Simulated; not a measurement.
The cost of calculations on C3H5AlO

C3H5AlO (SMILES CC1=[CH][AlH][O]1) has 10 atoms, and is taken here as neutral and with spin multiplicity 1. A geometry optimisation at the PBE0/STO-3G level (34 basis functions) finished in 30 s, on 1 thread of an Arm Neoverse V1. Every run below took under a minute.

Neighbour distances at the start include: Al–O 1.84 Å, Al–C 1.89 Å, C–O 1.45 Å, C–C 1.34 to 1.47 Å. Geometry optimisations, run with an electronic-structure code.

Method  Basis                    Energy (hartree)  Dipole (D)  Wall time  Hardware
PBE-D4  def2-SVP (99 functions)  −434.38598        0.61        15 s       2 threads, AMD EPYC 7B13 (Zen 3)
PBE0    STO-3G (34 functions)    −429.27953        1.48        30 s       1 thread, Arm Neoverse V1

No ratio is drawn from the two times, since the runs differ in hardware and settings.

The PBE0/STO-3G run was launched with:
    dft run input.yaml --threads 1 --pin off --max-ram 2048MiB --backend cpu --events-out ev --progress --plain --runs-dir out

Times are wall-clock times, each measured once on a host shared with other jobs, which makes it rough. The program was a development build of December 2026, and later builds may differ in speed. Unless noted, its times include a search for a lower state from other starts. The results hold for the settings shown, and need not be converged.
